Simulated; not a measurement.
# Timings for SiBrCl3: HF and r²SCAN

SiBrCl3 (SMILES Cl[Cl+][Si-](Cl)Br) has 5 atoms, and is taken here as neutral and with spin multiplicity 1. A run at the r²SCAN-D4/def2-SVP level (104 basis functions) took 1.8 s, on 2 threads of an Arm Neoverse V2.

Neighbour distances: Si–Br 2.19 Å, Cl–Cl 2.42 Å, Si–Cl 1.98 to 1.99 Å. Single points, computed with an electronic-structure code. Hardware for each run: 2 threads of an Arm Neoverse V2.

| Method | Basis | Energy (hartree) | Wall time | Notes |
| --- | --- | --- | --- | --- |
| r²SCAN-D4 | def2-SVP (104 functions) | −4243.33864 | 1.8 s | no search from other starts |
| HF | STO-3G (54 functions) | −4193.96474 | 0.82 s |  |

No cost ratio is given, since the runs differ in settings.

The r²SCAN-D4/def2-SVP run was launched with `dft run input.yaml --threads 2 --pin off --max-ram 4350MiB --events-out events.jsonl --progress --plain --runs-dir runs`.

Each time is the wall time of a single run on a host shared with other jobs, which makes it rough. The program was a development build of December 2026, and later builds may differ in speed. Unless noted, its times include a search for a lower state from other starts. The results hold for the settings shown, and need not be converged.
